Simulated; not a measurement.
# How long does CCSD(T) take for C4H5FSi?

C4H5FSi (SMILES FC1C=C[SiH]=C1) has 11 atoms, and is taken here as neutral and with spin multiplicity 1. A run at the CCSD(T)/def2-SVP level (113 basis functions) took 36 s, on 2 threads of an AMD EPYC (Zen 3). Every run below took under a minute.

Neighbour distances include: Si–C 1.72 to 1.86 Å, C–F 1.39 Å, C–C 1.35 to 1.52 Å, Si–H 1.48 Å. Single points, run with an electronic-structure code. Hardware for each run: 2 threads of an AMD EPYC (Zen 3).

| Method | Basis | Energy (hartree) | Correlation energy (hartree) | Wall time | Notes |
| --- | --- | --- | --- | --- | --- |
| MP2 | def2-TZVPP (267 functions) | −543.77305 | −1.00297 | 27 s | 10 frozen orbitals |
| CCSD(T) | def2-SVP (113 functions) | −543.25215 | −0.88165 | 36 s | 10 frozen orbitals |

No ratio is drawn from the two times, since the runs differ in settings.

Another geometry was used too. Neighbour distances include: Si–C 1.76 to 1.87 Å, C–F 1.39 Å, C–C 1.33 to 1.51 Å, Si–H 1.45 Å. Single point, computed with an electronic-structure code. Settings: def2-SVP (113 functions); no search from other starts. r²SCAN-D4 took 5.4 s on 2 threads of an AMD EPYC (Zen 3). Result: energy −544.23361 hartree.

The CCSD(T)/def2-SVP run was launched with `dft run input.yaml --threads 2 --pin off --max-ram 4350MiB --events-out events.jsonl --progress --plain --runs-dir runs`.

Each time is the wall time of a single run on a shared host, where other jobs can slow it. The times of the program are those of a development build of December 2026. Unless noted, its times include a search for a lower state from other starts. The results hold for the settings shown, and need not be converged.
